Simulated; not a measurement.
# What r²SCAN and CCSD(T) cost for C5H8FNO

C5H8FNO (SMILES C=C(N)C(O)=C(C)F) has 16 atoms, and is taken here as neutral and with spin multiplicity 1. A run at the CCSD(T)/def2-SVP level (152 basis functions) finished in 2.3 min, on 2 threads of an Intel Xeon at 2.5 GHz (Skylake/Cascade Lake).

Neighbour distances include: C–F 1.36 Å, C–O 1.37 Å, C–N 1.39 Å, C–C 1.35 to 1.49 Å. Single points, computed with an electronic-structure code. Hardware for each run: 2 threads of an Intel Xeon at 2.5 GHz (Skylake/Cascade Lake).
- MP2 (def2-TZVPP, 360 functions; 8 frozen orbitals): 58 s; energy −424.37733 hartree, correlation energy −1.51272 hartree
- CCSD(T) (def2-SVP, 152 functions; 8 frozen orbitals): 2.3 min; energy −423.67756 hartree, correlation energy −1.30817 hartree

No ratio is drawn from the two times, since the runs differ in settings.

Another geometry was used too. Neighbour distances include: C–F 1.38 Å, C–O 1.37 Å, C–N 1.40 Å, C–C 1.33 to 1.49 Å. Single point, run with an electronic-structure code. Settings: def2-SVP (152 functions); no search from other starts. r²SCAN-D4 took 6.9 s on 2 threads of an Intel Xeon at 2.5 GHz (Skylake/Cascade Lake). Result: energy −424.58145 hartree, HOMO–LUMO gap 4.14 eV.

The CCSD(T)/def2-SVP run was launched with `dft run input.yaml --threads 2 --pin off --max-ram 5220MiB --events-out events.jsonl --progress --plain --runs-dir runs`.

Each time is the wall time of a single run on a host shared with other jobs, which makes it rough. The program was a development build of December 2026, and later builds may differ in speed. Unless noted, its times include a search for a lower state from other starts. The results hold for the settings shown, and need not be converged.
